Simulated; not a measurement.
# What PBE and PBE0 cost for Ag2Ge

Ag2Ge has 3 atoms, and is taken here with a charge of −1 and with spin multiplicity 2. A run at the PBE0-D4/def2-TZVPD level (134 basis functions) took 8.0 s, on 4 threads of an Arm Neoverse V1.

Neighbour distances: Ag–Ag 3.02 Å, Ag–Ge 2.47 Å. Single points, run with an electronic-structure code. Settings: def2-TZVPD (134 functions); unrestricted; core potential. Hardware for each run: 4 threads of an Arm Neoverse V1.

| Method | Energy (hartree) | Wall time | Notes |
| --- | --- | --- | --- |
| PBE-D4 | −2370.79241 | 2.6 s | no search from other starts; started from an earlier run |
| r²SCAN-D4 | −2371.15569 | 8.0 s | no search from other starts; started from an earlier run |
| PBE0-D4 | −2370.78684 | 8.0 s |  |

No ratio to PBE-D4 is drawn for r²SCAN-D4 or PBE0-D4, because of different settings or a start from an earlier run. The highest filled level lies above zero in at least one run, where the extra charge is then held only by the finite basis.

The PBE0-D4 run was launched with `dft run in.yaml --threads 4 --pin off --events-out ev --progress --plain --max-ram 3916MiB`.

Each time is the wall time of a single run on a host shared with other jobs, which makes it rough. The program was a development build of December 2026, and later builds may differ in speed. Unless noted, its times include a search for a lower state from other starts. Results belong to these settings; their convergence is not shown here.
